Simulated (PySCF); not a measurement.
# How long does PBE0 take for C4H8B2GeO?

C4H8B2GeO (SMILES [GeH3][O]B1C=CBC=C1) has 16 atoms, and is taken here as neutral and with spin multiplicity 1. An NMR calculation at the PBE0/pcSseg-1 level (200 basis functions) finished in 31 s in PySCF, on 1 thread of an Arm Neoverse V1. Every run below took under a minute.

Neighbour distances include: Ge–O 1.80 Å, B–O 1.35 Å, C–C 1.35 Å, B–C 1.56 to 1.58 Å. NMR calculations, run with PySCF 2.14.0 (with in-house routines). Settings: pcSseg-1 (200 functions); density fitting. Each run used 1 thread of an Arm Neoverse V1.
- PBE0 (continuum solvent, dichloromethane): 31 s; mean C shielding 20.4 ppm, mean H shielding 24.74 ppm, HOMO–LUMO gap 4.59 eV
- mPW1PW91: 31 s; mean C shielding 20.1 ppm, mean H shielding 24.92 ppm, HOMO–LUMO gap 4.58 eV

No ratio is drawn from the two times, since the runs differ in settings.

Times are wall-clock times, each measured once on a host shared with other jobs, which makes it rough. The results hold for the settings shown, and need not be converged.
